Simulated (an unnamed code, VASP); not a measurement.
# Hg4CdSe5: results and run times by method

The system is a crystal of composition Hg4CdSe5. A relaxation of cell and atoms at the r²SCAN+rVV10 level (10 atoms, 6×6×6 k mesh) took 3.8 min in the unnamed code, on 4 threads of an Arm Neoverse V1.

Starting cell: 10 atoms, space group I4/m, edges of 6.965 Å, angles of 99.2°, 99.2° and 132.8°, 22.71 Å³ per atom. Relaxation of cell and atoms, run with the unnamed code. Further output: fields on a grid. Settings: plane waves to 500 eV with PAW; a 6×6×6 k mesh; no spin polarisation. r²SCAN+rVV10 took 3.8 min on 4 threads of an Arm Neoverse V1. Result: relaxed volume 23.13 Å³/atom, no gap.

The cell is the same as at the start above. Single point with forces and stress, computed with VASP 6.6.1. Settings: plane waves to 500 eV with PAW (Cd, Hg, Se); a 4×4×4 k mesh; no spin polarisation; PBEsol. Result: no gap, pressure 0.4 GPa.

The r²SCAN+rVV10 run was launched with `dft run input.yaml --threads 4 --pin off --max-ram 4608MiB --backend cpu --events-out ev --progress --plain --runs-dir out`.

Times are wall-clock times, each measured once on a host shared with other jobs, which makes it rough. The times of the unnamed code are those of a development build of December 2026. Results belong to these settings; their convergence is not shown here.
